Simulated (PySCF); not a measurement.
NdH4O2: results and run times by method

NdH4O2 has 7 atoms, and is taken here with a charge of +3 and with spin multiplicity 1. A run at the CAM-B3LYP level (81 basis functions) needed 3.5 s in PySCF, on 2 threads of an Arm Neoverse V2, building on an earlier run.

Neighbour distances: Nd–O 2.29 Å, O–H 1.00 to 1.01 Å. Single points with forces, computed with PySCF 2.14.0. Settings: Nd lcecp-1-SVP with ECP49, O def2-SVP, H def2-SVP (81 functions); density fitting; 3 f electrons in the core, outside the multiplicity; started from an earlier run. Each run used 2 threads of an Arm Neoverse V2.

Method     Energy (hartree)  HOMO–LUMO gap (eV)  Wall time
revPBE     −185.47706        4.95                3.0 s
M06-L      −185.47854        5.80                4.6 s
TPSS       −185.50632        5.23                4.1 s
CAM-B3LYP  −185.39588        10.22               3.5 s

No ratio to revPBE is drawn for M06-L, TPSS or CAM-B3LYP, because of a start from an earlier run.

The CAM-B3LYP run was launched with:
    OMP_NUM_THREADS=2 python run.py

Times are wall-clock times, each measured once on a host shared with other jobs, which makes it rough. Results belong to these settings; their convergence is not shown here.
